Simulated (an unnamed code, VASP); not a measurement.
# How long does r²SCAN take for B3Sb2N?

The system is a crystal of composition B3Sb2N. A run at the r²SCAN level (6 atoms, 12×12×4 k mesh) needed 10 s in the unnamed code, on 4 threads of an Intel Xeon Platinum 8259CL (Cascade Lake).

Cell: 6 atoms, space group P3m1, edges of 3.472, 3.472 and 8.305 Å, angles of 90°, 90° and 120°, 14.45 Å³ per atom. Single points with forces, stress and bands on a path, run with the unnamed code. Settings: a 12×12×4 k mesh; no spin polarisation. Each run used 4 threads of an Intel Xeon Platinum 8259CL (Cascade Lake).
- PBE (plane waves to 420 eV with PAW; also fields on a grid): 7.8 s; no gap, pressure 1.5 GPa, largest force 0.127 eV/Å
- r²SCAN (plane waves to 500 eV with PAW): 10 s; no gap, pressure 0.0 GPa, largest force 0.001 eV/Å

No cost ratio is given, since the runs differ in settings.

Starting cell: 6 atoms, space group P3m1, edges of 3.485, 3.485 and 8.343 Å, angles of 90°, 90° and 120°, 14.63 Å³ per atom. Relaxation of cell and atoms, run with VASP 6.6.1. Settings: plane waves to 660 eV with PAW (B, N, Sb); a 12×12×4 k mesh; no spin polarisation; r²SCAN. Result: relaxed volume 14.52 Å³/atom, no gap.

The r²SCAN (unnamed code) run was launched with `dft run input.yaml --threads 4 --pin off --max-ram 6451MiB --backend cpu --events-out ev --progress --plain --runs-dir out`.

Each time is the wall time of a single run on a shared host, where other jobs can slow it. The unnamed code was a development build of December 2026, and later builds may differ in speed. Results belong to these settings; their convergence is not shown here.
